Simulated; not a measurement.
# Si63Sb: results and run times by method

The system is a supercell of composition Si63Sb with a charge of +2 per cell. A run at the HSE06 level (64 atoms, 1×1×1 shifted k mesh) finished in 21 s, on one NVIDIA GB200 GPU and 8 threads of an Arm Neoverse V2. Every run below took under a minute.

Cell: 64 atoms, edges of 10.866 Å, angles of 90°, 20.04 Å³ per atom. Single points with forces, populations and analysis of states, run with an electronic-structure code. Settings: a 1×1×1 shifted k mesh; spin-polarised; symmetry off. Each run used one NVIDIA GB200 GPU and 8 threads of an Arm Neoverse V2.

| Method | Basis | Gap (eV) | Largest force (eV/Å) | Net moment (μB) | Wall time |
| --- | --- | --- | --- | --- | --- |
| r²SCAN | PAW, 500 eV | 0.07 | 0.057 | 0.96 | 4.8 s |
| HSE06 | PAW, 420 eV | – | 0.090 | – | 21 s |

No cost ratio is given, since the runs differ in settings. At one k point in this cell, the results of HSE06 may be off.

The HSE06 run was launched with `dft run in.yaml --threads 8 --pin off --max-ram 118750MiB --runs-dir r --events-out ev --progress --plain --backend cuda --devices 0, --max-vram 170GiB`.

Times are wall-clock times, each measured once on a shared host, where other jobs can slow it. Other jobs may have used the GPU too. The program was a development build of December 2026, and later builds may differ in speed. With spin, its times can include a search for a lower state. Gaps lie between the cell's highest filled and lowest empty level on the k mesh. Results belong to these settings; their convergence is not shown here.
